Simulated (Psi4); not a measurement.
# GePH4: results and run times by method

GePH4 (SMILES [PH2][GeH2-]) has 6 atoms, and is taken here with a charge of −1 and with spin multiplicity 3, which need not be its ground state. A run at the CCSD/def2-TZVP level (109 basis functions) needed 2.8 min in Psi4, on 1 thread of an Intel Xeon Platinum 8488C (Sapphire Rapids). Every run below took under five minutes.

Neighbour distances: Ge–P 2.36 Å, Ge–H 1.65 Å, P–H 1.38 Å. Single points, run with Psi4 1.11. Settings: def2-TZVP (109 functions); unrestricted.
- PBE: 24 s on 1 thread of an Intel Xeon 6975P-C (Granite Rapids); energy −2420.17116 hartree
- r²SCAN (also forces): 62 s on 1 thread of an Intel Xeon 6975P-C (Granite Rapids); energy −2420.61283 hartree
- B3LYP: 59 s on 1 thread of an Intel Xeon Platinum 8259CL (Cascade Lake); energy −2420.71987 hartree
- PBE0 (also forces): 82 s on 1 thread of an Intel Xeon Platinum 8259CL (Cascade Lake); energy −2420.25398 hartree
- CCSD (14 frozen orbitals): 2.8 min on 1 thread of an Intel Xeon Platinum 8488C (Sapphire Rapids); energy −2418.74262 hartree, correlation energy −0.44108 hartree

No ratio to PBE is drawn for the higher levels, since the runs differ in hardware or settings. The highest filled level lies above zero in at least one run, where the extra charge is then held only by the finite basis.

The CCSD run was launched with `psi4 job.dat job.out -n 1`.

Each time is the wall time of a single run on a host shared with other jobs, which makes it rough. The results hold for the settings shown, and need not be converged.
